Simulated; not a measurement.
# What r²SCAN and CCSD(T) cost for C5H7BF2S

C5H7BF2S (SMILES CC1CC=C(B(F)F)S1) has 16 atoms, and is taken here as neutral and with spin multiplicity 1. A run at the CCSD(T)/def2-SVP level (165 basis functions) finished in 1.9 min, on 2 threads of an Intel Xeon at 2.7 GHz. Every run below took under five minutes.

Neighbour distances include: C–S 1.78 to 1.87 Å, B–F 1.32 to 1.33 Å, C–C 1.35 to 1.54 Å, B–C 1.55 Å. Single points, computed with an electronic-structure code. Each run used 2 threads of an Intel Xeon at 2.7 GHz.
- MP2 (def2-TZVPP, 388 functions; 13 frozen orbitals): 37 s; energy −816.40042 hartree, correlation energy −1.58400 hartree
- CCSD(T) (def2-SVP, 165 functions; 13 frozen orbitals): 1.9 min; energy −815.54748 hartree, correlation energy −1.35970 hartree

No cost ratio is given, since the runs differ in settings.

Another geometry was used too. Neighbour distances include: C–S 1.77 to 1.85 Å, B–F 1.32 Å, C–C 1.34 to 1.53 Å, B–C 1.54 Å. Single point, computed with an electronic-structure code. Settings: def2-SVP (165 functions); no search from other starts. r²SCAN-D4 took 3.3 s on 2 threads of an Intel Xeon at 2.7 GHz. Result: energy −816.91782 hartree.

The CCSD(T)/def2-SVP run was launched with `dft run input.yaml --threads 2 --pin off --max-ram 5220MiB --events-out events.jsonl --progress --plain --runs-dir runs`.

Each time is the wall time of a single run on a shared host, where other jobs can slow it. The program was a development build of December 2026, and later builds may differ in speed. Unless noted, its times include a search for a lower state from other starts. Results belong to these settings; their convergence is not shown here.
